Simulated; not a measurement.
# The cost of calculations on C3H5ClF2

C3H5ClF2 (SMILES CC(Cl)C(F)F) has 11 atoms, and is taken here as neutral and with spin multiplicity 1. A run at the r²SCAN-D4/def2-SVP level (113 basis functions) took 2.3 s, on 2 threads of an Arm Neoverse V2. Every run below took under ten seconds.

Neighbour distances: C–Cl 1.79 Å, C–F 1.35 to 1.36 Å, C–C 1.52 to 1.53 Å, C–H 1.09 to 1.10 Å. Single points, run with an electronic-structure code. Each one ran with 2 threads of an Arm Neoverse V2.

| Method | Basis | Energy (hartree) | Wall time | Notes |
| --- | --- | --- | --- | --- |
| r²SCAN-D4 | def2-SVP (113 functions) | −776.65045 | 2.3 s | no search from other starts |
| HF | STO-3G (39 functions) | −765.78926 | 0.18 s |  |

No cost ratio is given, since the runs differ in settings.

The r²SCAN-D4/def2-SVP run was launched with `dft run input.yaml --threads 2 --pin off --max-ram 4350MiB --events-out events.jsonl --progress --plain --runs-dir runs`.

Times are wall-clock times, each measured once on a shared host, where other jobs can slow it. The program was a development build of December 2026, and later builds may differ in speed. Unless noted, its times include a search for a lower state from other starts. Results belong to these settings; their convergence is not shown here.
